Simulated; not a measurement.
# How long does MP2 take for Mg2Te3?

Mg2Te3 has 5 atoms, and is taken here as neutral and with spin multiplicity 1. A run at the MP2/def2-TZVP level (214 basis functions) took 11 s, on 4 threads of an Arm Neoverse V2, building on an earlier run.

Neighbour distances: Te–Te 2.81 Å, Mg–Te 2.91 to 3.06 Å. Single points, computed with an electronic-structure code. Settings: def2-TZVP (214 functions); no search from other starts; core potential; started from an earlier run. Hardware for each run: 4 threads of an Arm Neoverse V2.

| Method | Energy (hartree) | Correlation energy (hartree) | HOMO–LUMO gap (eV) | Dipole (D) | Wall time | Notes |
| --- | --- | --- | --- | --- | --- | --- |
| LDA | −1201.35130 | – | 0.64 | – | 1.6 s |  |
| PBE-D4 | −1204.12491 | – | 0.67 | 0.94 | 3.3 s | also forces |
| r²SCAN-D4 | −1204.63097 | – | 0.70 | – | 6.0 s |  |
| PBE0-D4 | −1204.20152 | – | 1.64 | – | 6.0 s |  |
| ωB97M-V | −1204.24655 | – | 4.03 | – | 15 s |  |
| B2PLYP | −1203.70542 | – | – | – | 7.5 s | 14 frozen orbitals |
| MP2 | −1202.13611 | −1.81836 | – | – | 11 s | 14 frozen orbitals |

No ratio to PBE-D4 is drawn for the higher levels, since the runs differ in settings.

The MP2 run was launched with `dft run in.yaml --threads 4 --pin off --events-out ev --progress --plain --max-ram 8704MiB`.

Each time is the wall time of a single run on a shared host, where other jobs can slow it. The times of the program are those of a development build of December 2026. The results hold for the settings shown, and need not be converged.
